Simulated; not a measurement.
# Te2Se: results and run times by method

Te2Se has 3 atoms, and is taken here as neutral and with spin multiplicity 1. A run at the HSE06-D4/def2-TZVP level (148 basis functions) needed 2.1 s, on 4 threads of an Arm Neoverse V2, building on an earlier run. Every run below took under ten seconds.

Neighbour distances: Te–Se 2.43 Å. Single points, computed with an electronic-structure code. Settings: def2-TZVP (148 functions); no search from other starts; core potential; started from an earlier run. Each run used 4 threads of an Arm Neoverse V2.
- PBE-D4 (also forces): 1.4 s; energy −2937.28197 hartree, HOMO–LUMO gap 0.57 eV
- r²SCAN-D4: 2.4 s; energy −2937.83709 hartree, HOMO–LUMO gap 0.66 eV
- CAM-B3LYP-D4: 2.2 s; energy −2937.73531 hartree, HOMO–LUMO gap 3.80 eV
- HSE06-D4: 2.1 s; energy −2937.37508 hartree, HOMO–LUMO gap 1.23 eV
- PBE0-D4: 1.8 s; energy −2937.37346 hartree, HOMO–LUMO gap 1.95 eV

No ratio to PBE-D4 is drawn for the higher levels, since the runs differ in settings.

The HSE06-D4 run was launched with `dft run in.yaml --threads 4 --pin off --events-out ev --progress --plain --max-ram 3916MiB`.

Each time is the wall time of a single run on a shared host, where other jobs can slow it. The program was a development build of December 2026, and later builds may differ in speed. Results belong to these settings; their convergence is not shown here.
